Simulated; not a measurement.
# How long does r²SCAN take for C5H3ClO2S?

C5H3ClO2S (SMILES O=c1ccc(Cl)c(S)o1) has 12 atoms, and is taken here as neutral and with spin multiplicity 1. A run at the r²SCAN-D4/def2-SVP level (149 basis functions) finished in 2.6 s, on 4 threads of an Arm Neoverse V1. Every run below took under ten seconds.

Neighbour distances include: C–Cl 1.72 Å, C–S 1.75 Å, C–O 1.20 to 1.40 Å, C–C 1.36 to 1.44 Å. Single points, run with an electronic-structure code. Hardware for each run: 4 threads of an Arm Neoverse V1.

| Method | Basis | Energy (hartree) | Wall time | Notes |
| --- | --- | --- | --- | --- |
| r²SCAN-D4 | def2-SVP (149 functions) | −1200.40700 | 2.6 s | no search from other starts |
| HF | STO-3G (56 functions) | −1184.15975 | 0.28 s |  |

No cost ratio is given, since the runs differ in settings.

The r²SCAN-D4/def2-SVP run was launched with `dft run input.yaml --threads 4 --pin off --max-ram 7830MiB --events-out events.jsonl --progress --plain --runs-dir runs`.

Times are wall-clock times, each measured once on a host shared with other jobs, which makes it rough. The program was a development build of December 2026, and later builds may differ in speed. Unless noted, its times include a search for a lower state from other starts. The results hold for the settings shown, and need not be converged.
